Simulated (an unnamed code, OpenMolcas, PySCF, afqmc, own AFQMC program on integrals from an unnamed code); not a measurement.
# AlH3: results and run times by method

AlH3 has 4 atoms, and is taken here with a charge of +1 and with spin multiplicity 2. A run at the CCSDT(Q)/cc-pVTZ level (76 basis functions) finished in 35 s in the unnamed code, on 1 thread of an Arm Neoverse V2.

Neighbour distances: Al–H 1.59 to 1.84 Å. Single points, run with the unnamed code.

| Method | Basis | Energy (hartree) | Correlation energy (hartree) | Wall time | Hardware | Notes |
| --- | --- | --- | --- | --- | --- | --- |
| LDA | cc-pVTZ (76 functions) | −242.74384 | – | 0.57 s | 1 thread, Arm Neoverse V2 | unrestricted |
| PBE | cc-pVTZ (76 functions) | −243.69867 | – | 1.1 s | 1 thread, Arm Neoverse V2 | unrestricted |
| r²SCAN | cc-pVTZ (76 functions) | −243.81377 | – | 2.6 s | 1 thread, Arm Neoverse V2 | unrestricted |
| HF | cc-pVTZ (76 functions) | −243.31223 | – | 0.30 s | 1 thread, Arm Neoverse V2 | unrestricted |
| B3LYP | cc-pVTZ (76 functions) | −243.87178 | – | 1.1 s | 1 thread, Arm Neoverse V2 | unrestricted |
| PBE0 | cc-pVTZ (76 functions) | −243.72505 | – | 1.1 s | 1 thread, Arm Neoverse V2 | unrestricted |
| ωB97M-V | cc-pVTZ (76 functions) | −243.81180 | – | 4.1 s | 1 thread, Arm Neoverse V2 | unrestricted |
| B2PLYP | cc-pVTZ (76 functions) | −243.72356 | – | 1.4 s | 1 thread, Arm Neoverse V2 | 5 frozen orbitals; unrestricted |
| MP2 | cc-pVDZ (33 functions) | −243.35870 | −0.05993 | 0.21 s | 1 thread, Intel Xeon 6975P-C (Granite Rapids) | 5 frozen orbitals; restricted open-shell; also forces |
| RPA@PBE | cc-pVTZ (76 functions) | −243.48656 | −0.18683 | 1.3 s | 1 thread, Arm Neoverse V2 | 5 frozen orbitals; unrestricted |
| MRCISD+Q(5,7) | 6-31G (19 functions) | −243.31363 | – | 1.2 s | 1 thread, Intel Xeon 6975P-C (Granite Rapids) | restricted open-shell |
| CCSD(T) | cc-pVTZ (76 functions) | −243.40368 | −0.09144 | 1.6 s | 1 thread, Arm Neoverse V2 | 5 frozen orbitals; unrestricted |
| CCSD(T) | def2-QZVPP (160 functions) | −243.41121 | −0.09481 | 4.6 s | 1 × NVIDIA H100 + 1 thread, AMD EPYC 7R13 (Zen 3) | 5 frozen orbitals; unrestricted |
| CCSDT | def2-SVP (33 functions) | −243.30092 | −0.08141 | 1.2 s | 1 thread, Arm Neoverse V2 | 5 frozen orbitals; restricted open-shell |
| CCSDT(Q) | cc-pVTZ (76 functions) | −243.40407 | −0.09183 | 35 s | 1 thread, Arm Neoverse V2 | 5 frozen orbitals; unrestricted |
| CCSDTQ | aug-cc-pVDZ (54 functions) | −243.38408 | −0.08308 | 18 s | 1 × NVIDIA H100 + 2 threads, AMD EPYC 7R13 (Zen 3) | 5 frozen orbitals; unrestricted |
| full CI | aug-cc-pVDZ (54 functions) | −243.38406 | – | 12 s | 1 × NVIDIA H100 + 2 threads, AMD EPYC 7R13 (Zen 3) | 5 frozen orbitals; restricted open-shell |

No ratio to PBE/cc-pVTZ is drawn for the higher levels, because of different hardware or settings or searches for a lower state. CCSDT(Q)/cc-pVTZ lies 0.39 millihartree below CCSD(T)/cc-pVTZ.

The geometry is the same as above. Single point, run with afqmc (an in-house AFQMC program). Settings: cc-pVDZ (33 functions); unrestricted; 5 correlated electrons; integrals made beforehand; AFQMC/HF (phaseless, with the HF trial state; statistical error 0.48 millihartree) on one NVIDIA H100 GPU and 2 threads of an AMD EPYC 7R13 (Zen 3). Result: energy −243.38101 hartree.

Another geometry was used too. Neighbour distances: Al–H 1.59 Å. Single points, computed with PySCF 2.14.0. Settings: 6-31G (19 functions); unrestricted. Hardware for each run: 1 thread of an Arm Neoverse V1.

| Method | Energy (hartree) | Correlation energy (hartree) | Notes |
| --- | --- | --- | --- |
| r²SCAN | −243.71430 | – |  |
| PBE0 | −243.62120 | – |  |
| B2PLYP | −243.60431 | – | 5 frozen orbitals |
| MP2 | −243.22805 | −0.03420 | 5 frozen orbitals |
| CISD | −243.24678 | −0.05293 | 5 frozen orbitals |
| CCSD(T) | −243.24901 | −0.05516 | 5 frozen orbitals |
| CCSDT | −243.24962 | −0.05577 | 5 frozen orbitals |

CCSDT lies 0.61 millihartree below CCSD(T).

The geometry is the same as just above. Single points, run with OpenMolcas 26.06. Settings: pcseg-0 (19 functions). Each run used 1 thread of an Arm Neoverse V1.

| Method | Energy (hartree) | Notes |
| --- | --- | --- |
| PBE | −243.33700 | unrestricted |
| r²SCAN | −243.43922 | unrestricted |
| B3LYP | −243.50414 | unrestricted |
| CCSD(T) | −242.95478 | 5 frozen orbitals; restricted open-shell |

The CCSDT(Q)/cc-pVTZ run was launched with `dft run in.yaml --threads 1 --pin off --events-out ev --progress --plain --max-ram 2393MiB`.

Times are wall-clock times, each measured once on a shared host, where other jobs can slow it. Other jobs may have used the GPU too. The times of the unnamed code are those of a development build of December 2026. Unless noted, its times include a search for a lower state from other starts. Results belong to these settings; their convergence is not shown here.
